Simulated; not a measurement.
# What HF and r²SCAN cost for CH6O3Sn

CH6O3Sn (SMILES O[CH2][SnH]([OH])[OH]) has 11 atoms, and is taken here as neutral and with spin multiplicity 1. A run at the r²SCAN-D4/def2-SVP level (112 basis functions) took 1.9 s, on 2 threads of an Arm Neoverse V2.

Neighbour distances include: Sn–O 1.98 to 2.01 Å, Sn–C 2.26 Å, C–O 1.37 Å, Sn–H 1.74 Å. Single points, run with an electronic-structure code. Hardware for each run: 2 threads of an Arm Neoverse V2.

| Method | Basis | Energy (hartree) | HOMO–LUMO gap (eV) | Wall time | Notes |
| --- | --- | --- | --- | --- | --- |
| r²SCAN-D4 | def2-SVP (112 functions) | −481.41227 | 4.92 | 1.9 s | no search from other starts; core potential |
| HF | STO-3G (53 functions) | −6225.69231 | – | 0.40 s |  |

No cost ratio is given, since the runs differ in settings.

The r²SCAN-D4/def2-SVP run was launched with `dft run input.yaml --threads 2 --pin off --max-ram 5220MiB --events-out events.jsonl --progress --plain --runs-dir runs`.

Each time is the wall time of a single run on a host shared with other jobs, which makes it rough. The times of the program are those of a development build of December 2026. Unless noted, its times include a search for a lower state from other starts. Results belong to these settings; their convergence is not shown here.
